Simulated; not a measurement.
# AlH3SeO: results and run times by method

AlH3SeO (SMILES [OH+]1[AlH2-][Se]1) has 6 atoms, and is taken here as neutral and with spin multiplicity 1. A run at the r²SCAN-D4/def2-SVP level (79 basis functions) took 2.5 s, on 2 threads of an Intel Xeon at 2.5 GHz (Skylake/Cascade Lake). Every run below took under ten seconds.

Neighbour distances include: Al–Se 2.39 Å, Se–O 2.13 Å, Al–O 1.74 Å, Al–H 1.54 Å. Single points, computed with an electronic-structure code. Hardware for each run: 2 threads of an Intel Xeon at 2.5 GHz (Skylake/Cascade Lake).

| Method | Basis | Energy (hartree) | Wall time | Notes |
| --- | --- | --- | --- | --- |
| r²SCAN-D4 | def2-SVP (79 functions) | −2720.49860 | 2.5 s | no search from other starts |
| HF | STO-3G (35 functions) | −2688.14349 | 0.77 s |  |

No cost ratio is given, since the runs differ in settings.

The r²SCAN-D4/def2-SVP run was launched with `dft run input.yaml --threads 2 --pin off --max-ram 4350MiB --events-out events.jsonl --progress --plain --runs-dir runs`.

Times are wall-clock times, each measured once on a shared host, where other jobs can slow it. The program was a development build of December 2026, and later builds may differ in speed. Unless noted, its times include a search for a lower state from other starts. The results hold for the settings shown, and need not be converged.
